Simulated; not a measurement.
C2H5NTe at 8 levels of theory: results, times and hardware

C2H5NTe (SMILES C[Te]C=N) has 9 atoms, and is taken here as neutral and with spin multiplicity 1. A run at the CCSD(T)/def2-TZVPP level (213 basis functions) took 78 s, on 4 threads of an Arm Neoverse V2. Every run below took under five minutes.

Neighbour distances: C–Te 2.10 to 2.14 Å, C–N 1.26 Å, N–H 1.02 Å, C–H 1.09 to 1.10 Å. Single points, computed with an electronic-structure code. Settings: core potential. Hardware for each run: 4 threads of an Arm Neoverse V2.

Method     Basis                       Energy (hartree)  Correlation energy (hartree)  HOMO–LUMO gap (eV)  Dipole (D)  Wall time  Notes
PBE-D4     def2-TZVPP (213 functions)  −401.84824        –                             3.65                2.77        1.4 s      also forces
r²SCAN-D4  def2-TZVPP (213 functions)  −402.04518        –                             4.04                2.90        2.9 s      also forces
B3LYP-D4   def2-TZVPP (213 functions)  −402.12519        –                             5.05                2.83        2.4 s      also forces
PBE0-D4    def2-TZVPP (213 functions)  −401.87248        –                             5.50                –           1.6 s
ωB97X-V    def2-TZVPP (213 functions)  −401.95860        –                             9.64                –           4.5 s
B2PLYP     def2-TZVPP (213 functions)  −401.72558        –                             –                   –           3.2 s      7 frozen orbitals
MP2        def2-QZVPP (403 functions)  −401.32559        −1.20464                      –                   –           11 s       7 frozen orbitals
CCSD(T)    def2-TZVPP (213 functions)  −401.15867        −1.04616                      –                   –           78 s       7 frozen orbitals

With matching settings and hardware, r²SCAN-D4/def2-TZVPP took about 2.1 times as long as PBE-D4/def2-TZVPP, and B3LYP-D4/def2-TZVPP about 1.7 times. No ratio to PBE-D4/def2-TZVPP is drawn for the other higher levels, since the runs differ in settings.

The CCSD(T)/def2-TZVPP run was launched with:
    dft run in.yaml --threads 4 --pin off --events-out ev --progress --plain --max-ram 10444MiB

Times are wall-clock times, each measured once on a host shared with other jobs, which makes it rough. The times of the program are those of a development build of December 2026. Unless noted, its times include a search for a lower state from other starts. The results hold for the settings shown, and need not be converged.
